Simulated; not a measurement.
# The cost of calculations on RuNOCl5

RuNOCl5 has 8 atoms, and is taken here with a charge of −2 and with spin multiplicity 3, which need not be its ground state. A run at the B3LYP-D4/def2-TZVPD level (347 basis functions) took 98 s, on 4 threads of an Arm Neoverse N1, building on an earlier run. Every run below took under five minutes.

Neighbour distances: Ru–Cl 2.35 to 2.56 Å, Ru–N 1.72 Å, N–O 1.16 Å. Single points, run with an electronic-structure code. Settings: unrestricted; no search from other starts. Each run used 4 threads of an Arm Neoverse N1.

| Method | Basis | Energy (hartree) | Wall time | Notes |
| --- | --- | --- | --- | --- |
| LDA | def2-TZVPD (347 functions) | −2517.72240 | 13 s | core potential; started from an earlier run |
| PBE-D4 | def2-TZVPD (347 functions) | −2525.22719 | 24 s | core potential; started from an earlier run |
| r²SCAN-D4 | def2-TZVPD (347 functions) | −2526.07768 | 61 s | core potential; started from an earlier run |
| HF | STO-3G (82 functions) | −6798.34850 | 3.7 s |  |
| B3LYP-D4 | def2-TZVPD (347 functions) | −2526.34478 | 98 s | core potential; started from an earlier run |
| PBE0-D4 | def2-TZVPD (347 functions) | −2525.31027 | 89 s | core potential; started from an earlier run |

No ratio to PBE-D4/def2-TZVPD is drawn for r²SCAN-D4/def2-TZVPD, B3LYP-D4/def2-TZVPD or PBE0-D4/def2-TZVPD, because of a start from an earlier run. The highest filled level lies above zero in at least one run, where the extra charge is then held only by the finite basis. ⟨S²⟩ of the unrestricted determinant reaches 3.53, against 2.00 for a pure spin state.

The B3LYP-D4/def2-TZVPD run was launched with `dft run in.yaml --threads 4 --pin off --events-out ev --progress --plain --max-ram 8704MiB`.

Each time is the wall time of a single run on a shared host, where other jobs can slow it. The times of the program are those of a development build of December 2026. Results belong to these settings; their convergence is not shown here.
